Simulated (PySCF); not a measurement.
# Timings for C6H8OS: KT3, PBE0 and more

C6H8OS (SMILES CSCc1ccco1) has 16 atoms, and is taken here as neutral and with spin multiplicity 1. An NMR calculation at the PBE0/pcSseg-2 level (407 basis functions) needed 4.6 min in PySCF, on 2 threads of an Intel Xeon at 2.5 GHz. Every run below took under ten minutes.

Neighbour distances: C–S 1.79 to 1.82 Å, C–O 1.35 to 1.36 Å, C–C 1.35 to 1.48 Å, C–H 1.08 to 1.09 Å. NMR calculations, computed with PySCF 2.14.0 (with in-house routines). Settings: pcSseg-2 (407 functions); density fitting. Hardware for each run: 2 threads of an Intel Xeon at 2.5 GHz.
- KT3: 4.9 min; mean C shielding 88.9 ppm, mean H shielding 27.40 ppm, HOMO–LUMO gap 4.17 eV
- B97-2: 4.2 min; mean C shielding 85.9 ppm, mean H shielding 27.45 ppm, HOMO–LUMO gap 5.88 eV
- PBE0 (also field gradients): 4.6 min; mean C shielding 84.9 ppm, mean H shielding 27.33 ppm, HOMO–LUMO gap 6.16 eV
- ωB97X-D: 5.5 min; mean C shielding 84.3 ppm, mean H shielding 27.49 ppm, HOMO–LUMO gap 9.75 eV

With matching settings and hardware, ωB97X-D took about 1.1 times as long as KT3. No ratio to KT3 is drawn for PBE0, since the runs differ in settings.

Each time is the wall time of a single run on a shared host, where other jobs can slow it. The results hold for the settings shown, and need not be converged.
